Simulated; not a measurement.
# The cost of calculations on SnGe7

SnGe7 has 8 atoms, and is taken here with a charge of +1 and with spin multiplicity 2. A run at the PBE0-D4/def2-SVP level (250 basis functions) needed 53 s, on 4 threads of an Arm Neoverse V1. Every run below took under a minute.

Neighbour distances: Sn–Ge 2.71 to 3.00 Å, Ge–Ge 2.45 to 2.80 Å. Single points, run with an electronic-structure code. Settings: def2-SVP (250 functions); unrestricted; no search from other starts; core potential. Hardware for each run: 4 threads of an Arm Neoverse V1.
- LDA (started from an earlier run): 9.0 s; energy −14729.09744 hartree
- PBE-D4 (started from an earlier run): 17 s; energy −14749.32047 hartree
- PBE0-D4: 53 s; energy −14749.65315 hartree

No ratio to PBE-D4 is drawn for PBE0-D4, since the runs differ in settings.

The PBE0-D4 run was launched with `dft run in.yaml --threads 4 --pin off --events-out ev --progress --plain --max-ram 6963MiB`.

Each time is the wall time of a single run on a shared host, where other jobs can slow it. The times of the program are those of a development build of December 2026. Results belong to these settings; their convergence is not shown here.
